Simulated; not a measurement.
# The cost of calculations on CH3LiS2

CH3LiS2 (SMILES C[S+]1[Li-][S]1) has 7 atoms, and is taken here as neutral and with spin multiplicity 3, which need not be its ground state. A run at the PBE0/def2-TZVPD level (173 basis functions) finished in 35 s, on 1 thread of an Intel Xeon Platinum 8259CL (Cascade Lake). Every run below took under a minute.

Neighbour distances: S–S 2.13 Å, C–S 1.84 Å, Li–S 2.19 to 2.35 Å, C–H 1.09 to 1.10 Å. Single point, run with an electronic-structure code. Settings: def2-TZVPD (173 functions); unrestricted. PBE0 took 35 s on 1 thread of an Intel Xeon Platinum 8259CL (Cascade Lake). Result: energy −843.45416 hartree.

Another geometry was used too. Neighbour distances: S–S 2.05 Å, C–S 1.82 Å, Li–S 2.18 to 2.63 Å, C–H 1.09 Å. Single point, run with an electronic-structure code. Settings: def2-SVP (74 functions); unrestricted; no search from other starts. r²SCAN-D4 took 5.1 s on 1 thread of an Intel Xeon Platinum 8259CL (Cascade Lake). Result: energy −843.39088 hartree.

The PBE0/def2-TZVPD run was launched with `dft run input.yaml --threads 1 --pin off --max-ram 2610MiB --events-out events.jsonl --progress --plain --runs-dir runs`.

Times are wall-clock times, each measured once on a host shared with other jobs, which makes it rough. The times of the program are those of a development build of December 2026. Unless noted, its times include a search for a lower state from other starts. The results hold for the settings shown, and need not be converged.
